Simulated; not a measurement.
# KAg2Cl4 at 3 levels of theory: results, times and hardware

The system is a crystal of composition KAg2Cl4. A run at the r²SCAN level (7 atoms, 8×8×6 k mesh) needed 5.0 min, on 1 thread of an AMD EPYC 7R43 (Zen 3).

Cell: 7 atoms, space group Cmmm, edges of 5.552, 5.552 and 7.279 Å, angles of 90°, 90° and 97.8°, 31.75 Å³ per atom. Single points with forces and stress, computed with an electronic-structure code. Settings: no spin polarisation. Each run used 1 thread of an AMD EPYC 7R43 (Zen 3).
- LDA (plane waves to 420 eV with PAW; 8×8×6 mesh; also bands on a path, DOS, Bader charges, populations and fields on a grid): 3.0 min; no gap, pressure −3.5 GPa, largest force 0.459 eV/Å
- PBE (plane waves to 420 eV with PAW; 4×4×4 mesh): 8.7 s; no gap, pressure 0.0 GPa, largest force 0.009 eV/Å
- r²SCAN (plane waves to 500 eV with PAW; 8×8×6 mesh; also bands on a path, DOS, Bader charges, populations and fields on a grid): 5.0 min; no gap, pressure −0.9 GPa, largest force 0.057 eV/Å

No ratio to PBE is drawn for r²SCAN, since the runs differ in settings.

The r²SCAN run was launched with `dft run input.yaml --threads 1 --pin off --max-ram 2560MiB --backend cpu --events-out ev --progress --plain --runs-dir out`.

Times are wall-clock times, each measured once on a shared host, where other jobs can slow it. The program was a development build of December 2026, and later builds may differ in speed. Results belong to these settings; their convergence is not shown here.
